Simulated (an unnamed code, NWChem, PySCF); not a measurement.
# What PBE and CCSD(T) cost for CH6OSn

CH6OSn has 9 atoms, and is taken here as neutral and with spin multiplicity 1. A run at the CCSD(T)/def2-TZVPP level (196 basis functions) took 89 s in the unnamed code, on 4 threads of an Intel Xeon at 2.5 GHz, building on an earlier run.

Neighbour distances: Sn–O 1.97 Å, C–O 1.41 Å, Sn–H 1.70 to 1.71 Å, C–H 1.09 to 1.10 Å. Single points, run with the unnamed code. Settings: no search from other starts; core potential; started from an earlier run. Hardware for each run: 4 threads of an Intel Xeon at 2.5 GHz.

| Method | Basis | Energy (hartree) | Correlation energy (hartree) | HOMO–LUMO gap (eV) | Wall time | Notes |
| --- | --- | --- | --- | --- | --- | --- |
| LDA | def2-TZVP (148 functions) | −329.96627 | – | 4.62 | 3.1 s |  |
| PBE-D4 | def2-TZVP (148 functions) | −331.11346 | – | 4.76 | 2.1 s |  |
| r²SCAN-D4 | def2-TZVP (148 functions) | −331.27385 | – | 5.46 | 3.2 s |  |
| HSE06-D4 | def2-TZVP (148 functions) | −331.12355 | – | 6.34 | 3.1 s |  |
| r²SCANh-D4 | def2-TZVP (148 functions) | −331.25593 | – | 6.32 | 5.5 s |  |
| ωB97M-V | def2-TZVP (148 functions) | −331.14881 | – | 10.95 | 9.0 s |  |
| MP2 | def2-TZVP (148 functions) | −330.33022 | −0.73582 | – | 5.0 s | 6 frozen orbitals |
| RPA@PBE | def2-TZVP (148 functions) | −330.69671 | −1.15080 | – | 9.1 s | 6 frozen orbitals |
| CCSD(T) | def2-TZVPP (196 functions) | −330.40036 | −0.80432 | – | 89 s | 6 frozen orbitals |

No ratio to PBE-D4/def2-TZVP is drawn for the higher levels, because of different settings or a start from an earlier run.

Another geometry was used too. Neighbour distances: Sn–O 1.96 Å, C–O 1.40 Å, Sn–H 1.65 to 1.67 Å, C–H 1.09 Å. Single point, run with NWChem 7.3.0. Settings: def2-SVPD (123 functions); core potential; B2PLYP (6 frozen orbitals). Result: energy −330.72782 hartree.

Another geometry was used too. Neighbour distances: Sn–O 1.97 Å, C–O 1.40 Å, Sn–H 1.70 to 1.71 Å, C–H 1.09 to 1.10 Å. Single points, computed with PySCF 2.14.0. Settings: def2-SVP (84 functions); core potential. Each one ran with 1 thread of an AMD EPYC 9R45 (Zen 5).

| Method | Energy (hartree) | Correlation energy (hartree) | HOMO–LUMO gap (eV) | Dipole (D) | Notes |
| --- | --- | --- | --- | --- | --- |
| SVWN5 | −329.82289 | – | 4.67 | 1.38 | also forces |
| HF | −329.44414 | – | 14.17 | 1.82 | also forces |
| PBE0 | −330.97780 | – | 7.26 | 1.52 | also forces |
| MP2 | −329.89627 | −0.45213 | – | – | 6 frozen orbitals; also forces |
| CCSD(T) | −329.94969 | −0.50554 | – | – | 6 frozen orbitals |

MP2 gives 89 % of the correlation energy of CCSD(T).

The CCSD(T)/def2-TZVPP run was launched with `dft run in.yaml --threads 4 --pin off --events-out ev --progress --plain --max-ram 3916MiB`.

Times are wall-clock times, each measured once on a host shared with other jobs, which makes it rough. The times of the unnamed code are those of a development build of December 2026. Results belong to these settings; their convergence is not shown here.
